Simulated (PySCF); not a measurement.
# How long does PBE0 take for C3H4ClN?

C3H4ClN (SMILES N#CCCCl) has 9 atoms, and is taken here as neutral and with spin multiplicity 1. An NMR calculation at the PBE0/pcSseg-2 level (243 basis functions) finished in 18 s in PySCF, on 1 thread of an Arm Neoverse V2.

Neighbour distances: C–Cl 1.77 Å, C–N 1.15 Å, C–C 1.45 to 1.52 Å, C–H 1.09 Å. NMR calculations, run with PySCF 2.14.0 (with in-house routines). Settings: pcSseg-2 (243 functions); density fitting. Each run used 1 thread of an Arm Neoverse V2.
- KT3: 23 s; mean C shielding 122.2 ppm, mean H shielding 28.50 ppm, HOMO–LUMO gap 6.36 eV
- B97-2: 16 s; mean C shielding 121.8 ppm, mean H shielding 28.59 ppm, HOMO–LUMO gap 8.41 eV
- PBE0 (also field gradients): 18 s; mean C shielding 121.8 ppm, mean H shielding 28.49 ppm, HOMO–LUMO gap 8.71 eV
- ωB97X-D: 21 s; mean C shielding 121.7 ppm, mean H shielding 28.65 ppm, HOMO–LUMO gap 12.43 eV

With matching settings and hardware, ωB97X-D took about 0.89 times as long as KT3. A ratio under one can come from fewer iterations or a quieter host. No ratio to KT3 is drawn for PBE0, since the runs differ in settings.

Each time is the wall time of a single run on a host shared with other jobs, which makes it rough. Results belong to these settings; their convergence is not shown here.
